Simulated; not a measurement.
AlGeH3O at 6 levels of theory: results, times and hardware

AlGeH3O (SMILES [O]1[AlH][GeH2]1) has 6 atoms, and is taken here as neutral and with spin multiplicity 1. A run at the CCSD(T)/def2-TZVPP level (163 basis functions) needed 12 s, on 2 threads of an Arm Neoverse V2. Every run below took under a minute.

Neighbour distances include: Al–Ge 2.33 Å, Ge–O 1.88 Å, Al–O 1.70 Å, Ge–H 1.54 Å. The geometry need not be a minimum. Single points, run with an electronic-structure code. Settings: def2-TZVPP (163 functions). Each one ran with 2 threads of an Arm Neoverse V2.

Method     Energy (hartree)  Correlation energy (hartree)  HOMO–LUMO gap (eV)  Wall time  Notes
PBE-D4     −2395.98205       –                             –                   1.6 s
r²SCAN-D4  −2396.44027       –                             –                   3.5 s
B3LYP-D4   −2396.58895       –                             –                   2.3 s
PBE0-D4    −2396.05366       –                             5.03                2.1 s
ωB97M-V    −2396.35073       –                             –                   8.0 s
CCSD(T)    −2394.54710       −0.60782                      –                   12 s       15 frozen orbitals

On like hardware and at like settings, r²SCAN-D4 took about 2.2 times as long as PBE-D4, ωB97M-V about 5.0 times and CCSD(T) about 7.2 times.

The CCSD(T) run was launched with:
    dft run in.yaml --threads 2 --pin off --events-out ev --progress --plain --max-ram 4352MiB

Each time is the wall time of a single run on a shared host, where other jobs can slow it. The times of the program are those of a development build of December 2026. Unless noted, its times include a search for a lower state from other starts. Results belong to these settings; their convergence is not shown here.
